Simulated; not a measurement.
# C3HSi: results and run times by method

C3HSi (SMILES [Si]=C1[C+]=C1) has 5 atoms, and is taken here with a charge of +1 and with spin multiplicity 3, which need not be its ground state. A run at the r²SCAN-D4/def2-SVP level (65 basis functions) finished in 3.6 s, on 1 thread of an Arm Neoverse V1. Every run below took under ten seconds.

Neighbour distances: Si–C 1.83 Å, C–C 1.32 to 1.52 Å, C–H 1.07 Å. Single points, run with an electronic-structure code. Settings: unrestricted. Each run used 1 thread of an Arm Neoverse V1.

| Method | Basis | Energy (hartree) | Wall time | Notes |
| --- | --- | --- | --- | --- |
| r²SCAN-D4 | def2-SVP (65 functions) | −403.60524 | 3.6 s | no search from other starts |
| HF | STO-3G (25 functions) | −397.96893 | 0.42 s |  |

No ratio is drawn from the two times, since the runs differ in settings.

The r²SCAN-D4/def2-SVP run was launched with `dft run input.yaml --threads 1 --pin off --max-ram 2610MiB --events-out events.jsonl --progress --plain --runs-dir runs`.

Each time is the wall time of a single run on a shared host, where other jobs can slow it. The times of the program are those of a development build of December 2026. Unless noted, its times include a search for a lower state from other starts. Results belong to these settings; their convergence is not shown here.
